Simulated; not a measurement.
# C5H6Cl2 at 3 levels of theory: results, times and hardware

C5H6Cl2 (SMILES ClC=CC=CCCl) has 13 atoms, and is taken here as neutral and with spin multiplicity 1. A run at the CCSD(T)/def2-SVP level (136 basis functions) needed 24 s, on 4 threads of an Arm Neoverse V1.

Neighbour distances: C–Cl 1.74 to 1.83 Å, C–C 1.35 to 1.49 Å, C–H 1.09 to 1.10 Å. Single points, computed with an electronic-structure code. Each one ran with 4 threads of an Arm Neoverse V1.
- MP2 (def2-TZVPP, 323 functions; 15 frozen orbitals): 9.9 s; energy −1113.07355 hartree, correlation energy −1.18774 hartree
- CCSD(T) (def2-SVP, 136 functions; 15 frozen orbitals): 24 s; energy −1112.39183 hartree, correlation energy −1.03780 hartree

No cost ratio is given, since the runs differ in settings.

Another geometry was used too. Neighbour distances: C–Cl 1.72 to 1.81 Å, C–C 1.33 to 1.48 Å, C–H 1.08 to 1.09 Å. Single point, computed with an electronic-structure code. Settings: def2-SVP (136 functions); no search from other starts. r²SCAN-D4 took 2.0 s on 4 threads of an Arm Neoverse V1. Result: energy −1113.89507 hartree.

The CCSD(T)/def2-SVP run was launched with `dft run input.yaml --threads 4 --pin off --max-ram 7830MiB --events-out events.jsonl --progress --plain --runs-dir runs`.

Times are wall-clock times, each measured once on a host shared with other jobs, which makes it rough. The program was a development build of December 2026, and later builds may differ in speed. Unless noted, its times include a search for a lower state from other starts. The results hold for the settings shown, and need not be converged.
